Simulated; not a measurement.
# What PBE and CCSD(T) cost for Cr2O3

Cr2O3 has 5 atoms, and is taken here with a charge of −1 and with spin multiplicity 2. A run at the CCSD(T)/def2-SVPD level (137 basis functions) took 3.4 min, on 4 threads of an Arm Neoverse V2, building on an earlier run. Every run below took under five minutes.

Neighbour distances: Cr–Cr 2.71 Å, Cr–O 1.61 to 1.89 Å. Single points, run with an electronic-structure code. Settings: unrestricted; no search from other starts. Each run used 4 threads of an Arm Neoverse V2.

| Method | Basis | Energy (hartree) | Correlation energy (hartree) | Wall time | Notes |
| --- | --- | --- | --- | --- | --- |
| LDA | def2-TZVPD (216 functions) | −2308.85138 | – | 2.4 s | started from an earlier run |
| PBE-D4 | def2-TZVPD (216 functions) | −2314.23888 | – | 4.9 s | started from an earlier run; also forces |
| B97M-V | def2-TZVPD (216 functions) | −2314.29266 | – | 18 s | started from an earlier run |
| r²SCAN-D4 | def2-TZVPD (216 functions) | −2314.74008 | – | 11 s | started from an earlier run |
| HF | STO-3G (51 functions) | −2286.12440 | – | 1.4 s |  |
| PBE0-D4 | def2-TZVPD (216 functions) | −2314.18115 | – | 10 s | started from an earlier run |
| PBE-QIDH | def2-TZVPD (216 functions) | −2313.82604 | – | 19 s | 13 frozen orbitals; started from an earlier run |
| MP2 | def2-TZVPD (216 functions) | −2312.77670 | −1.46460 | 23 s | 13 frozen orbitals; started from an earlier run |
| CCSD(T) | def2-SVPD (137 functions) | −2312.05521 | −1.29033 | 3.4 min | 13 frozen orbitals; started from an earlier run |

No ratio to PBE-D4/def2-TZVPD is drawn for the higher levels, since the runs differ in settings. The highest filled level lies above zero in at least one run, where the extra charge is then held only by the finite basis. ⟨S²⟩ of the unrestricted determinant reaches 5.18, against 0.75 for a pure spin state. The T1 diagnostic reaches 0.097, so coupled cluster is less dependable here than usual.

The CCSD(T)/def2-SVPD run was launched with `dft run in.yaml --threads 4 --pin off --events-out ev --progress --plain --max-ram 4787MiB`.

Times are wall-clock times, each measured once on a host shared with other jobs, which makes it rough. The times of the program are those of a development build of December 2026. The results hold for the settings shown, and need not be converged.
